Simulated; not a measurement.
# The cost of calculations on CHBClGe

CHBClGe (SMILES B=[C]=[Ge+][Cl]) has 5 atoms, and is taken here with a charge of +1 and with spin multiplicity 1. A run at the r²SCAN-D4/def2-SVP level (83 basis functions) needed 2.1 s, on 1 thread of an Arm Neoverse V1.

Neighbour distances: Ge–Cl 2.03 Å, Ge–C 1.80 Å, B–C 1.36 Å, B–H 1.14 Å. Single points, run with an electronic-structure code. Each run used 1 thread of an Arm Neoverse V1.

| Method | Basis | Energy (hartree) | Wall time | Notes |
| --- | --- | --- | --- | --- |
| r²SCAN-D4 | def2-SVP (83 functions) | −2599.82605 | 2.1 s | no search from other starts |
| HF | STO-3G (38 functions) | −2568.34605 | 0.28 s |  |

No cost ratio is given, since the runs differ in settings.

The r²SCAN-D4/def2-SVP run was launched with `dft run input.yaml --threads 1 --pin off --max-ram 2610MiB --events-out events.jsonl --progress --plain --runs-dir runs`.

Times are wall-clock times, each measured once on a host shared with other jobs, which makes it rough. The times of the program are those of a development build of December 2026. Unless noted, its times include a search for a lower state from other starts. Results belong to these settings; their convergence is not shown here.
